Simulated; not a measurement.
# C2H3BrOSi at 11 levels of theory: results, times and hardware

C2H3BrOSi (SMILES C#CO[SiH2]Br) has 8 atoms, and is taken here as neutral and with spin multiplicity 1. A run at the CCSD(T)/def2-TZVPP level (225 basis functions) needed 2.3 min, on 4 threads of an Arm Neoverse V1.

Neighbour distances include: Si–Br 2.19 Å, Si–O 1.68 Å, C–O 1.30 Å, C–C 1.20 Å. Single points, computed with an electronic-structure code. Hardware for each run: 4 threads of an Arm Neoverse V1.

| Method | Basis | Energy (hartree) | Correlation energy (hartree) | HOMO–LUMO gap (eV) | Dipole (D) | Wall time | Notes |
| --- | --- | --- | --- | --- | --- | --- | --- |
| BLYP-D4 | def2-TZVPP (225 functions) | −3016.95351 | – | 5.02 | – | 1.9 s |  |
| revPBE-D4 | def2-TZVPP (225 functions) | −3016.64236 | – | 5.06 | – | 1.6 s |  |
| B97M-V | def2-TZVPP (225 functions) | −3016.39503 | – | 5.50 | – | 8.5 s |  |
| r²SCAN-D4 | def2-TZVPP (225 functions) | −3016.83017 | – | 5.61 | 1.33 | 4.7 s | also forces |
| HSE06-D4 | def2-TZVPP (225 functions) | −3016.35194 | – | 6.40 | – | 3.4 s |  |
| PBE0-D4 | def2-TZVPP (225 functions) | −3016.36200 | – | 7.18 | – | 2.8 s |  |
| r²SCAN0-D4 | def2-TZVPP (225 functions) | −3016.80379 | – | 7.56 | – | 5.5 s |  |
| PBE-QIDH | def2-TZVPP (225 functions) | −3015.93985 | – | – | – | 6.0 s | 17 frozen orbitals |
| MP2 | def2-QZVPP (420 functions) | −3015.12673 | −1.28730 | – | – | 19 s | 17 frozen orbitals |
| RPA@PBE | def2-TZVPP (225 functions) | −3015.15511 | −1.44430 | – | – | 4.3 s | 17 frozen orbitals |
| CCSD(T) | def2-TZVPP (225 functions) | −3014.75910 | −0.98507 | – | – | 2.3 min | 17 frozen orbitals |

At the same numerical settings on the same kind of machine, PBE-QIDH/def2-TZVPP took about 3.2 times as long as BLYP-D4/def2-TZVPP, RPA@PBE/def2-TZVPP about 2.3 times and CCSD(T)/def2-TZVPP about 74 times. No ratio to BLYP-D4/def2-TZVPP is drawn for r²SCAN-D4/def2-TZVPP or MP2/def2-QZVPP, since the runs differ in settings.

Times are wall-clock times, each measured once on a host shared with other jobs, which makes it rough. The program was a development build of December 2026, and later builds may differ in speed. Unless noted, its times include a search for a lower state from other starts. The results hold for the settings shown, and need not be converged.
